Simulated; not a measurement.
# How long does CCSD(T) take for Zn2H4O2?

Zn2H4O2 has 8 atoms, and is taken here as neutral and with spin multiplicity 1. A run at the CCSD(T)/def2-TZVP level (182 basis functions) took 55 s, on 4 threads of an Intel Xeon Platinum 8259CL (Cascade Lake), building on an earlier run. Every run below took under a minute.

Neighbour distances: Zn–Zn 2.96 Å, Zn–O 1.93 Å, Zn–H 1.53 Å, O–H 0.96 Å. Single points, run with an electronic-structure code. Settings: def2-TZVP (182 functions); no search from other starts; started from an earlier run. Hardware for each run: 4 threads of an Intel Xeon Platinum 8259CL (Cascade Lake).

| Method | Energy (hartree) | Correlation energy (hartree) | HOMO–LUMO gap (eV) | Wall time | Notes |
| --- | --- | --- | --- | --- | --- |
| LDA | −3704.90302 | – | 5.50 | 1.5 s |  |
| PBE-D4 | −3711.08283 | – | 5.50 | 2.9 s | also forces |
| r²SCAN-D4 | −3711.68603 | – | 6.25 | 4.0 s |  |
| HF | −3707.79464 | – | 13.08 | 2.9 s |  |
| PBE0-D4 | −3711.12169 | – | 7.63 | 3.9 s |  |
| r²SCAN0-D4 | −3711.58567 | – | 8.13 | 6.0 s |  |
| ωB97M-V | −3711.53728 | – | 11.41 | 10 s |  |
| B2PLYP | −3711.07280 | – | – | 6.5 s | 20 frozen orbitals |
| RPA@PBE | −3709.52567 | −1.83733 | – | 4.6 s | 20 frozen orbitals |
| CCSD(T) | −3709.11643 | −1.32175 | – | 55 s | 20 frozen orbitals |

No ratio to PBE-D4 is drawn for the higher levels, since the runs differ in settings.

The CCSD(T) run was launched with `dft run in.yaml --threads 4 --pin off --events-out ev --progress --plain --max-ram 3916MiB`.

Times are wall-clock times, each measured once on a shared host, where other jobs can slow it. The times of the program are those of a development build of December 2026. The results hold for the settings shown, and need not be converged.
